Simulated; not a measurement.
# CsCdCl3: results and run times by method

The system is a periodic cell of composition CsCdCl3. A run at the r²SCAN level (30 atoms, 5×5×2 k mesh) took 6.0 min, on 1 thread of an Intel Xeon Platinum 8488C (Sapphire Rapids).

Starting cell: 30 atoms, space group P6_3/mmc, edges of 7.418, 7.418 and 18.390 Å, angles of 90°, 90° and 120°, 29.21 Å³ per atom. Relaxation of the atoms, computed with an electronic-structure code. Further output: populations and field gradients. Settings: plane waves to 420 eV with PAW; a 5×5×2 k mesh; no spin polarisation. PBE took 4.4 min on 1 thread of an Intel Xeon Platinum 8488C (Sapphire Rapids). Result: gap 2.61 eV.

Cell: 30 atoms, space group P6_3/mmc, edges of 7.418, 7.418 and 18.390 Å, angles of 90°, 90° and 120°, 29.21 Å³ per atom. Single point with forces, stress, populations, fields on a grid and field gradients, computed with an electronic-structure code. Settings: plane waves to 500 eV with PAW; a 5×5×2 k mesh; no spin polarisation. r²SCAN took 6.0 min on 1 thread of an Intel Xeon Platinum 8488C (Sapphire Rapids). Result: gap 3.28 eV, pressure 0.4 GPa, largest force 0.108 eV/Å.

The r²SCAN run was launched with `dft run input.yaml --threads 1 --pin off --max-ram 3072MiB --backend cpu --events-out ev --progress --plain --runs-dir out`.

Each time is the wall time of a single run on a host shared with other jobs, which makes it rough. The times of the program are those of a development build of December 2026. Gaps are read on the k mesh, which can miss the band edges. The results hold for the settings shown, and need not be converged.
